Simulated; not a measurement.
# CH4BOS at 6 levels of theory: results, times and hardware

CH4BOS has 8 atoms, and is taken here with a charge of +1 and with spin multiplicity 1. A run at the CCSD(T)/def2-TZVPP level (191 basis functions) needed 48 s, on 2 threads of an Arm Neoverse V2.

Neighbour distances include: C–S 1.63 Å, B–S 1.83 Å, B–O 1.46 Å, O–H 0.97 to 0.98 Å. Single points, run with an electronic-structure code. Settings: def2-TZVPP (191 functions). Each one ran with 2 threads of an Arm Neoverse V2.

| Method | Energy (hartree) | Correlation energy (hartree) | HOMO–LUMO gap (eV) | Wall time | Notes |
| --- | --- | --- | --- | --- | --- |
| PBE-D4 | −538.12075 | – | – | 2.0 s |  |
| r²SCAN-D4 | −538.34998 | – | – | 3.5 s |  |
| B3LYP-D4 | −538.48463 | – | – | 2.4 s |  |
| PBE0-D4 | −538.15039 | – | 2.93 | 2.2 s |  |
| ωB97M-V | −538.36745 | – | – | 8.0 s |  |
| CCSD(T) | −537.69861 | −0.74596 | – | 48 s | 8 frozen orbitals |

With matching settings and hardware, r²SCAN-D4 took about 1.7 times as long as PBE-D4, ωB97M-V about 3.9 times and CCSD(T) about 23 times.

The CCSD(T) run was launched with `dft run in.yaml --threads 2 --pin off --events-out ev --progress --plain --max-ram 4352MiB`.

Times are wall-clock times, each measured once on a host shared with other jobs, which makes it rough. The times of the program are those of a development build of December 2026. Unless noted, its times include a search for a lower state from other starts. Results belong to these settings; their convergence is not shown here.
